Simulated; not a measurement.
# What r²SCAN and CCSD(T) cost for CH4SiSn

CH4SiSn (SMILES [CH3][Sn+]=[SiH]) has 7 atoms, and is taken here with a charge of +1 and with spin multiplicity 2. A run at the CCSD(T)/def2-SVP level (78 basis functions) took 15 s, on 1 thread of an Arm Neoverse V2. Every run below took under a minute.

Neighbour distances: Sn–Si 2.52 Å, Sn–C 2.17 Å, Si–H 1.61 Å, C–H 1.10 Å. Single points, run with an electronic-structure code. Settings: unrestricted; core potential. Each one ran with 1 thread of an Arm Neoverse V2.
- MP2 (def2-TZVPP, 179 functions; 10 frozen orbitals): 17 s; energy −542.76367 hartree, correlation energy −0.57214 hartree
- CCSD(T) (def2-SVP, 78 functions; 10 frozen orbitals): 15 s; energy −542.40516 hartree, correlation energy −0.37026 hartree

No ratio is drawn from the two times, since the runs differ in settings.

Another geometry was used too. Neighbour distances: Sn–Si 2.66 Å, Sn–C 2.32 Å, Si–H 1.56 Å, C–H 1.10 Å. Single point, computed with an electronic-structure code. Settings: def2-SVP (78 functions); unrestricted; no search from other starts; core potential. r²SCAN-D4 took 4.8 s on 1 thread of an Arm Neoverse V2. Result: energy −543.85544 hartree.

The CCSD(T)/def2-SVP run was launched with `dft run input.yaml --threads 1 --pin off --max-ram 2610MiB --events-out events.jsonl --progress --plain --runs-dir runs`.

Times are wall-clock times, each measured once on a host shared with other jobs, which makes it rough. The program was a development build of December 2026, and later builds may differ in speed. Unless noted, its times include a search for a lower state from other starts. The results hold for the settings shown, and need not be converged.
